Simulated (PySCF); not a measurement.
Timings for C2N2Ra: BLYP, B3LYP and more

C2N2Ra has 5 atoms, and is taken here as neutral and with spin multiplicity 1. A run at the B3LYP level (96 basis functions) finished in 4.8 s in PySCF, on 2 threads of an Arm Neoverse N1, building on an earlier run. Every run below took under ten seconds.

Neighbour distances: Ra–C 2.73 Å, C–N 1.18 Å. Single points with forces, computed with PySCF 2.14.0. Settings: Ra CRENBL with ECP78, C def2-SVP, N def2-SVP (96 functions); density fitting; started from an earlier run. Hardware for each run: 2 threads of an Arm Neoverse N1.

Method  Energy (hartree)  HOMO–LUMO gap (eV)  Dipole (D)  Wall time
BLYP    −209.58276        3.23                9.85        4.8 s
TPSS    −209.69750        3.65                10.06       6.8 s
B3LYP   −209.66470        4.92                10.25       4.8 s
TPSSh   −209.66835        4.46                10.23       6.9 s

No ratio to BLYP is drawn for TPSS, B3LYP or TPSSh, because of a start from an earlier run.

The B3LYP run was launched with:
    OMP_NUM_THREADS=2 python run.py

Times are wall-clock times, each measured once on a shared host, where other jobs can slow it. Results belong to these settings; their convergence is not shown here.
